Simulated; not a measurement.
# CH4OSSi at 11 levels of theory: results, times and hardware

CH4OSSi (SMILES S[SiH]1CO1) has 8 atoms, and is taken here as neutral and with spin multiplicity 1. A run at the CCSD(T)/def2-TZVPP level (202 basis functions) finished in 53 s, on 2 threads of an Arm Neoverse V2. Every run below took under a minute.

Neighbour distances include: Si–S 2.11 Å, Si–O 1.65 Å, Si–C 1.80 Å, C–O 1.49 Å. Single points, run with an electronic-structure code. Each one ran with 2 threads of an Arm Neoverse V2.

| Method | Basis | Energy (hartree) | Correlation energy (hartree) | HOMO–LUMO gap (eV) | Dipole (D) | Wall time | Notes |
| --- | --- | --- | --- | --- | --- | --- | --- |
| LDA | def2-TZVPP (202 functions) | −800.06408 | – | 5.14 | – | 1.1 s |  |
| revPBE-D4 | def2-TZVPP (202 functions) | −803.35535 | – | 5.21 | – | 1.9 s |  |
| B97M-V | def2-TZVPP (202 functions) | −803.30813 | – | 5.69 | – | 9.0 s |  |
| r²SCAN-D4 | def2-TZVPP (202 functions) | −803.39307 | – | 5.75 | 1.86 | 4.8 s | also forces |
| HSE06-D4 | def2-TZVPP (202 functions) | −803.10006 | – | 6.54 | – | 2.9 s |  |
| PBE0-D4 | def2-TZVPP (202 functions) | −803.11990 | – | 7.31 | – | 2.9 s |  |
| ωB97X-V | def2-TZVPP (202 functions) | −803.35989 | – | 11.68 | – | 7.5 s |  |
| PBE-QIDH | def2-TZVPP (202 functions) | −802.92646 | – | – | – | 4.8 s | 12 frozen orbitals |
| MP2 | def2-QZVPP (374 functions) | −802.38102 | −0.75286 | – | – | 15 s | 12 frozen orbitals |
| RPA@PBE | def2-TZVPP (202 functions) | −802.69998 | −1.15201 | – | – | 4.1 s | 12 frozen orbitals |
| CCSD(T) | def2-TZVPP (202 functions) | −802.36841 | −0.76638 | – | – | 53 s | 12 frozen orbitals |

On like hardware and at like settings, PBE-QIDH/def2-TZVPP took about 4.1 times as long as LDA/def2-TZVPP, RPA@PBE/def2-TZVPP about 3.5 times and CCSD(T)/def2-TZVPP about 46 times. No ratio to LDA/def2-TZVPP is drawn for r²SCAN-D4/def2-TZVPP or MP2/def2-QZVPP, since the runs differ in settings.

The CCSD(T)/def2-TZVPP run was launched with `dft run in.yaml --threads 2 --pin off --events-out ev --progress --plain --max-ram 4352MiB`.

Times are wall-clock times, each measured once on a shared host, where other jobs can slow it. The program was a development build of December 2026, and later builds may differ in speed. Unless noted, its times include a search for a lower state from other starts. Results belong to these settings; their convergence is not shown here.
